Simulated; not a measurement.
What PBE and CCSD(T) cost for CH3MgS

CH3MgS has 6 atoms, and is taken here as neutral and with spin multiplicity 2. A run at the CCSD(T)/def2-TZVPP level (147 basis functions) needed 90 s, on 2 threads of an Arm Neoverse V1. Every run below took under five minutes.

Neighbour distances include: Mg–S 2.52 Å, C–S 1.65 Å, Mg–C 2.10 Å, C–H 1.09 Å. No bond of normal length joins CHMgS and H2, which come within 3.23 Å. Single points, run with an electronic-structure code. Settings: def2-TZVPP (147 functions); unrestricted. Each run used 2 threads of an Arm Neoverse V1.

Method     Energy (hartree)  Correlation energy (hartree)  Wall time  Notes
PBE-D4     −637.76711        –                             7.0 s
r²SCAN-D4  −638.03741        –                             17 s
B3LYP-D4   −638.16442        –                             5.0 s
PBE0-D4    −637.81973        –                             6.5 s
ωB97M-V    −638.05121        –                             14 s
CCSD(T)    −637.29570        −0.59400                      90 s       7 frozen orbitals

No ratio to PBE-D4 is drawn for the higher levels, because of different settings or searches for a lower state.

The CCSD(T) run was launched with:
    dft run in.yaml --threads 2 --pin off --events-out ev --progress --plain --max-ram 4352MiB

Times are wall-clock times, each measured once on a shared host, where other jobs can slow it. The times of the program are those of a development build of December 2026. Unless noted, its times include a search for a lower state from other starts. The results hold for the settings shown, and need not be converged.
